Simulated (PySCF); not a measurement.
# How long does PBE0 take for C4H8OP2?

C4H8OP2 (SMILES CP(C#CP)CO) has 15 atoms, and is taken here as neutral and with spin multiplicity 1. An NMR calculation at the PBE0/STO-3G level (51 basis functions) finished in 6.7 s in PySCF, on 1 thread of an Arm Neoverse N1. Every run below took under a minute.

Neighbour distances include: C–P 1.76 to 1.88 Å, C–O 1.41 Å, C–C 1.21 Å, P–H 1.40 Å. NMR calculations, computed with PySCF 2.14.0 (with in-house routines). Settings: density fitting. Each one ran with 1 thread of an Arm Neoverse N1.
- PBE (pcSseg-1, 173 functions): 44 s; mean C shielding 106.9 ppm, mean H shielding 29.01 ppm, HOMO–LUMO gap 4.50 eV
- PBE0 (STO-3G, 51 functions): 6.7 s; mean C shielding 176.1 ppm, mean H shielding 32.02 ppm, HOMO–LUMO gap 8.50 eV

No ratio is drawn from the two times, since the runs differ in settings.

Each time is the wall time of a single run on a host shared with other jobs, which makes it rough. The results hold for the settings shown, and need not be converged.
